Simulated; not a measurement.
# The cost of calculations on CH11Ge2NSi

CH11Ge2NSi (SMILES C[SiH]([GeH3])[NH][GeH3]) has 16 atoms, and is taken here as neutral and with spin multiplicity 1. A run at the CCSD(T)/def2-SVP level (165 basis functions) finished in 52 s, on 4 threads of an Arm Neoverse V2. Every run below took under a minute.

Neighbour distances include: Ge–Si 2.39 Å, Ge–N 1.84 Å, Si–N 1.74 Å, Si–C 1.88 Å. Single points, computed with an electronic-structure code. Hardware for each run: 4 threads of an Arm Neoverse V2.

| Method | Basis | Energy (hartree) | Correlation energy (hartree) | Wall time | Notes |
| --- | --- | --- | --- | --- | --- |
| MP2 | def2-TZVPP (354 functions) | −4539.52622 | −1.04748 | 11 s | 25 frozen orbitals |
| CCSD(T) | def2-SVP (165 functions) | −4538.70697 | −0.97373 | 52 s | 25 frozen orbitals |

No ratio is drawn from the two times, since the runs differ in settings.

Another geometry was used too. Neighbour distances include: Ge–Si 2.33 Å, Ge–N 1.81 Å, Si–N 1.73 Å, Si–C 1.90 Å. Single point, run with an electronic-structure code. Settings: def2-SVP (165 functions); no search from other starts. r²SCAN-D4 took 2.6 s on 4 threads of an Arm Neoverse V2. Result: energy −4542.21982 hartree.

The CCSD(T)/def2-SVP run was launched with `dft run input.yaml --threads 4 --pin off --max-ram 7830MiB --events-out events.jsonl --progress --plain --runs-dir runs`.

Times are wall-clock times, each measured once on a host shared with other jobs, which makes it rough. The times of the program are those of a development build of December 2026. Unless noted, its times include a search for a lower state from other starts. The results hold for the settings shown, and need not be converged.
